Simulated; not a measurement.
# What PBE and CCSD(T) cost for C2H10BNSi

C2H10BNSi (SMILES CB(N)C[SiH3]) has 15 atoms, and is taken here as neutral and with spin multiplicity 1. A run at the CCSD(T)/def2-TZVPP level (306 basis functions) needed 6.9 min, on 4 threads of an Intel Xeon Platinum 8488C (Sapphire Rapids). Every run below took under ten minutes.

Neighbour distances include: Si–C 1.87 Å, B–N 1.40 Å, B–C 1.58 Å, Si–H 1.49 Å. Single points, computed with an electronic-structure code. Each run used 4 threads of an Intel Xeon Platinum 8488C (Sapphire Rapids).

| Method | Basis | Energy (hartree) | Correlation energy (hartree) | HOMO–LUMO gap (eV) | Dipole (D) | Wall time | Notes |
| --- | --- | --- | --- | --- | --- | --- | --- |
| PBE-D4 | def2-TZVPP (306 functions) | −451.08767 | – | 6.39 | 1.75 | 2.5 s | also forces |
| r²SCAN-D4 | def2-TZVPP (306 functions) | −451.33896 | – | 7.02 | 1.70 | 3.6 s | also forces |
| B3LYP-D4 | def2-TZVPP (306 functions) | −451.51976 | – | 8.00 | 1.68 | 4.6 s | also forces |
| PBE0-D4 | def2-TZVPP (306 functions) | −451.14756 | – | 8.52 | – | 2.9 s |  |
| ωB97X-V | def2-TZVPP (306 functions) | −451.37448 | – | 12.73 | – | 7.0 s |  |
| B2PLYP | def2-TZVPP (306 functions) | −451.19081 | – | – | – | 6.0 s | 9 frozen orbitals |
| MP2 | def2-QZVPP (598 functions) | −450.63789 | −0.85335 | – | – | 30 s | 9 frozen orbitals |
| CCSD(T) | def2-TZVPP (306 functions) | −450.66158 | −0.89383 | – | – | 6.9 min | 9 frozen orbitals |

On like hardware and at like settings, r²SCAN-D4/def2-TZVPP took about 1.4 times as long as PBE-D4/def2-TZVPP, and B3LYP-D4/def2-TZVPP about 1.8 times. No ratio to PBE-D4/def2-TZVPP is drawn for the other higher levels, since the runs differ in settings.

The CCSD(T)/def2-TZVPP run was launched with `dft run in.yaml --threads 4 --pin off --events-out ev --progress --plain --max-ram 10444MiB`.

Times are wall-clock times, each measured once on a host shared with other jobs, which makes it rough. The times of the program are those of a development build of December 2026. Unless noted, its times include a search for a lower state from other starts. The results hold for the settings shown, and need not be converged.
